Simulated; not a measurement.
# Timings for C6H11: r²SCAN, CCSD(T) and more

C6H11 (SMILES C[CH+]C=CCC) has 17 atoms, and is taken here with a charge of +1 and with spin multiplicity 1. A run at the CCSD(T)/def2-SVP level (139 basis functions) finished in 22 s, on 4 threads of an Arm Neoverse V1. Every run below took under a minute.

Neighbour distances: C–C 1.38 to 1.54 Å, C–H 1.09 to 1.11 Å. Single points, run with an electronic-structure code. Each run used 4 threads of an Arm Neoverse V1.

| Method | Basis | Energy (hartree) | Correlation energy (hartree) | Wall time | Notes |
| --- | --- | --- | --- | --- | --- |
| MP2 | def2-TZVPP (340 functions) | −234.40096 | −0.97566 | 7.2 s | 6 frozen orbitals |
| CCSD(T) | def2-SVP (139 functions) | −234.07833 | −0.90901 | 22 s | 6 frozen orbitals |

No cost ratio is given, since the runs differ in settings.

Another geometry was used too. Neighbour distances: C–C 1.38 to 1.53 Å, C–H 1.08 to 1.10 Å. Single point, run with an electronic-structure code. Settings: def2-SVP (139 functions); no search from other starts. r²SCAN-D4 took 1.8 s on 4 threads of an Arm Neoverse V1. Result: energy −234.63137 hartree.

The CCSD(T)/def2-SVP run was launched with `dft run input.yaml --threads 4 --pin off --max-ram 7830MiB --events-out events.jsonl --progress --plain --runs-dir runs`.

Each time is the wall time of a single run on a host shared with other jobs, which makes it rough. The times of the program are those of a development build of December 2026. Unless noted, its times include a search for a lower state from other starts. The results hold for the settings shown, and need not be converged.
